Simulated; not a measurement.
# V2CrMn: results and run times by method

The system is a crystal of composition V2CrMn. A relaxation of cell and atoms at the r²SCAN level (4 atoms, 14×14×14 k mesh) took 7.8 min, on 1 thread of an Arm Neoverse V1. Every run below took under ten minutes.

Starting cell: 4 atoms, space group Fm-3m, edges of 4.088 Å, angles of 60°, 12.08 Å³ per atom. Relaxations of cell and atoms, computed with an electronic-structure code. Settings: a 14×14×14 k mesh.
- PBE (plane waves to 420 eV with PAW; no spin polarisation): 22 s on 1 thread of an Arm Neoverse V2; relaxed volume 12.09 Å³/atom, no gap
- r²SCAN (plane waves to 500 eV with PAW; spin-polarised; also populations): 7.8 min on 1 thread of an Arm Neoverse V1; relaxed volume 12.65 Å³/atom, no gap, net moment 0.63 μB

No ratio is drawn from the two times, since the runs differ in hardware and settings.

The r²SCAN run was launched with `dft run input.yaml --threads 1 --pin off --max-ram 2560MiB --backend cpu --events-out ev --progress --plain --runs-dir out`.

Each time is the wall time of a single run on a shared host, where other jobs can slow it. The program was a development build of December 2026, and later builds may differ in speed. With spin, its times can include a search for a lower state. Some runs may not have reached the lowest state. Results belong to these settings; their convergence is not shown here.
